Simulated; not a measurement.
# SiH2Cl4: results and run times by method

SiH2Cl4 has 7 atoms, and is taken here as neutral and with spin multiplicity 1. A geometry optimisation at the B3LYP-D4/def2-SVP level (100 basis functions) needed 13 s, on 2 threads of an AMD EPYC 9R45 (Zen 5). Every run below took under a minute.

Neighbour distances at the start: Si–Cl 2.05 to 2.10 Å, H–H 0.72 Å. No bond of normal length joins SiCl4 and H2, which come within 2.33 Å. Geometry optimisation, computed with an electronic-structure code. Settings: def2-SVP (100 functions). B3LYP-D4 took 13 s on 2 threads of an AMD EPYC 9R45 (Zen 5). Result: energy −2131.08177 hartree, dipole 0.20 D.

Neighbour distances at the start: Si–Cl 2.04 to 2.10 Å, H–H 0.70 Å. No bond of normal length joins SiCl4 and H2, which come within 2.63 Å. Geometry optimisation, computed with an electronic-structure code. Settings: def2-SVP (100 functions). r²SCAN took 22 s on 2 threads of an Intel Xeon Platinum 8488C (Sapphire Rapids). Result: energy −2130.86131 hartree.

The B3LYP-D4 run was launched with `dft run input.yaml --threads 2 --pin off --max-ram 3072MiB --backend cpu --events-out ev --progress --plain --runs-dir out`.

Each time is the wall time of a single run on a shared host, where other jobs can slow it. The program was a development build of December 2026, and later builds may differ in speed. Unless noted, its times include a search for a lower state from other starts. Results belong to these settings; their convergence is not shown here.
